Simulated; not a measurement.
# How long does r²SCAN take for LaMn3N4?

The system is a crystal of composition LaMn3N4. A run at the r²SCAN level (8 atoms, 8×8×8 k mesh) took 29 s, on 1 thread of an AMD EPYC 9R45 (Zen 5). Every run below took under a minute.

Cell: 8 atoms, space group Pm-3m, edges of 4.609 Å, angles of 90°, 12.24 Å³ per atom. Single points with forces, stress and populations, run with an electronic-structure code. Settings: an 8×8×8 k mesh; spin-polarised. Hardware for each run: 1 thread of an AMD EPYC 9R45 (Zen 5).
- PBE (plane waves to 420 eV with PAW; also bands on a path, DOS and Bader charges): 57 s; no gap, pressure 0.0 GPa, net moment 11.59 μB
- r²SCAN (plane waves to 500 eV with PAW): 29 s; no gap, pressure 2.5 GPa, net moment 11.97 μB

No ratio is drawn from the two times, since the runs differ in settings.

The r²SCAN run was launched with `dft run input.yaml --threads 1 --pin off --max-ram 2560MiB --backend cpu --events-out ev --progress --plain --runs-dir out`.

Each time is the wall time of a single run on a shared host, where other jobs can slow it. The program was a development build of December 2026, and later builds may differ in speed. With spin, its times can include a search for a lower state. Some runs may not have reached the lowest state. Results belong to these settings; their convergence is not shown here.
